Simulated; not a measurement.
# The cost of calculations on NbPb31S32

The system is a supercell of composition NbPb31S32. A run at the HSE06 level (64 atoms, 1×1×1 shifted k mesh) took 1.8 min, on one NVIDIA GB200 GPU and 8 threads of an Arm Neoverse V2.

Cell: 64 atoms, edges of 11.800 Å, angles of 90°, 25.67 Å³ per atom. Single point with forces, populations and analysis of states, run with an electronic-structure code. Settings: plane waves to 420 eV with PAW; a 1×1×1 shifted k mesh; spin-polarised; symmetry off; total moment held. HSE06 took 1.8 min on one NVIDIA GB200 GPU and 8 threads of an Arm Neoverse V2. Result: largest force 0.574 eV/Å.

At one k point in this cell, the results of HSE06 may be off. The forces show that the atoms are well away from equilibrium.

Starting cell: 64 atoms, edges of 11.800 Å, angles of 90°, 25.67 Å³ per atom. Its atoms' positions may differ from those above. Relaxation of the atoms, run with an electronic-structure code. Further output: populations. Settings: plane waves to 420 eV with PAW; a 1×1×1 shifted k mesh; spin-polarised; symmetry off. PBEsol took 18 s on one NVIDIA GB300 GPU and 8 threads of an Arm Neoverse V2. Result: gap 0.07 eV, net moment 2.93 μB.

The HSE06 run was launched with `dft run in.yaml --threads 8 --pin off --max-ram 118750MiB --runs-dir r --events-out ev --progress --plain --backend cuda --devices 0, --max-vram 170GiB`.

Each time is the wall time of a single run on a host shared with other jobs, which makes it rough. Other jobs may have used the GPU too. The program was a development build of December 2026, and later builds may differ in speed. With spin, its times can include a search for a lower state. Gaps lie between the cell's highest filled and lowest empty level on the k mesh. The results hold for the settings shown, and need not be converged.
